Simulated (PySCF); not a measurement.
# C6H15N2: results and run times by method

C6H15N2 (SMILES C[NH+]1CCC(N)CC1) has 23 atoms, and is taken here with a charge of +1 and with spin multiplicity 1. A run at the PBE0/def2-SVP level (187 basis functions) needed 13 s in PySCF, on 1 thread of an AMD EPYC 7B13 (Zen 3).

Neighbour distances: C–N 1.46 to 1.48 Å, C–C 1.53 to 1.54 Å, N–H 1.02 to 1.10 Å, C–H 1.09 to 1.10 Å. NMR calculation with field gradients, computed with PySCF 2.14.0 (with in-house routines). Settings: pcSseg-1 (211 functions); density fitting; continuum solvent, dimethylsulfoxide. ωB97X-D took 44 s on 1 thread of an AMD EPYC 7B13 (Zen 3). Result: mean C shielding 145.9 ppm, mean H shielding 28.21 ppm, HOMO–LUMO gap 12.37 eV.

The geometry is the same as above. Single point, run with PySCF 2.14.0 (with in-house routines). Settings: def2-SVP (187 functions); density fitting; continuum solvent, dimethylsulfoxide. PBE0 took 13 s on 1 thread of an AMD EPYC 7B13 (Zen 3). Result: energy −346.37728 hartree, HOMO–LUMO gap 8.82 eV.

Each time is the wall time of a single run on a shared host, where other jobs can slow it. Results belong to these settings; their convergence is not shown here.
